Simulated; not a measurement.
# How long does CCSD(T) take for Zn2H2?

Zn2H2 has 4 atoms, and is taken here as neutral and with spin multiplicity 1. A run at the CCSD(T)/def2-TZVPP level (156 basis functions) needed 14 s, on 2 threads of an Arm Neoverse V1. Every run below took under a minute.

Neighbour distances: H–H 0.75 Å. No bond of normal length joins Zn, Zn and H2, which come within 3.24 Å. Single points, computed with an electronic-structure code. Settings: def2-TZVPP (156 functions). Each one ran with 2 threads of an Arm Neoverse V1.
- PBE-D4: 1.9 s; energy −3559.43257 hartree
- r²SCAN-D4: 4.6 s; energy −3559.92261 hartree
- B3LYP-D4: 3.7 s; energy −3560.08981 hartree
- PBE0-D4: 4.7 s; energy −3559.46212 hartree, HOMO–LUMO gap 4.74 eV
- ωB97M-V: 9.5 s; energy −3559.75735 hartree
- CCSD(T) (18 frozen orbitals): 14 s; energy −3557.71162 hartree, correlation energy −0.97247 hartree

At the same numerical settings on the same kind of machine, r²SCAN-D4 took about 2.4 times as long as PBE-D4, ωB97M-V about 5.0 times and CCSD(T) about 7.3 times.

The CCSD(T) run was launched with `dft run in.yaml --threads 2 --pin off --events-out ev --progress --plain --max-ram 4352MiB`.

Times are wall-clock times, each measured once on a host shared with other jobs, which makes it rough. The program was a development build of December 2026, and later builds may differ in speed. Unless noted, its times include a search for a lower state from other starts. The results hold for the settings shown, and need not be converged.
